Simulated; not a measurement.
Timings for B2H4O2Cl2: r²SCAN and PBE0

B2H4O2Cl2 (SMILES [OH+]=[BH-][OH+][BH-](Cl)Cl) has 10 atoms, and is taken here as neutral and with spin multiplicity 3, which need not be its ground state. A run at the PBE0/def2-SVPD level (172 basis functions) finished in 62 s, on 2 threads of an Arm Neoverse V1. Every run below took under five minutes.

Neighbour distances: B–Cl 1.82 to 1.84 Å, B–O 1.32 to 1.63 Å, O–H 0.97 to 0.98 Å, B–H 1.20 to 1.21 Å. Single point, run with an electronic-structure code. Settings: def2-SVPD (172 functions); unrestricted. PBE0 took 62 s on 2 threads of an Arm Neoverse V1. Result: energy −1121.92863 hartree.

Another geometry was used too. Neighbour distances: B–Cl 1.83 Å, B–O 1.30 to 1.59 Å, O–H 0.96 to 0.97 Å, B–H 1.17 to 1.18 Å. Single point, computed with an electronic-structure code. Settings: def2-SVP (112 functions); unrestricted; no search from other starts. r²SCAN-D4 took 9.3 s on 2 threads of an Arm Neoverse V1. Result: energy −1122.27542 hartree.

The PBE0/def2-SVPD run was launched with:
    dft run input.yaml --threads 2 --pin off --max-ram 5220MiB --events-out events.jsonl --progress --plain --runs-dir runs

Each time is the wall time of a single run on a host shared with other jobs, which makes it rough. The times of the program are those of a development build of December 2026. Unless noted, its times include a search for a lower state from other starts. Results belong to these settings; their convergence is not shown here.
